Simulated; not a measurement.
How long does CCSD(T) take for C6H7NO?

C6H7NO (SMILES C=Cc1coc(C)n1) has 15 atoms, and is taken here as neutral and with spin multiplicity 1. A run at the CCSD(T)/def2-SVP level (147 basis functions) finished in 99 s, on 2 threads of an Intel Xeon at 2.5 GHz (Skylake/Cascade Lake).

Neighbour distances: C–O 1.36 Å, C–N 1.29 to 1.39 Å, C–C 1.34 to 1.49 Å, C–H 1.09 to 1.10 Å. Single points, run with an electronic-structure code. Each run used 2 threads of an Intel Xeon at 2.5 GHz (Skylake/Cascade Lake).

Method   Basis                       Energy (hartree)  Correlation energy (hartree)  Wall time  Notes
MP2      def2-TZVPP (346 functions)  −362.09057        −1.38819                      42 s       8 frozen orbitals
CCSD(T)  def2-SVP (147 functions)    −361.52519        −1.23093                      99 s       8 frozen orbitals

No ratio is drawn from the two times, since the runs differ in settings.

Another geometry was used too. Neighbour distances: C–O 1.35 Å, C–N 1.29 to 1.38 Å, C–C 1.33 to 1.48 Å, C–H 1.07 to 1.09 Å. Single point, computed with an electronic-structure code. Settings: def2-SVP (147 functions); no search from other starts. r²SCAN-D4 took 4.2 s on 2 threads of an Intel Xeon at 2.5 GHz (Skylake/Cascade Lake). Result: energy −362.32834 hartree, HOMO–LUMO gap 4.34 eV.

The CCSD(T)/def2-SVP run was launched with:
    dft run input.yaml --threads 2 --pin off --max-ram 5220MiB --events-out events.jsonl --progress --plain --runs-dir runs

Times are wall-clock times, each measured once on a host shared with other jobs, which makes it rough. The times of the program are those of a development build of December 2026. Unless noted, its times include a search for a lower state from other starts. The results hold for the settings shown, and need not be converged.
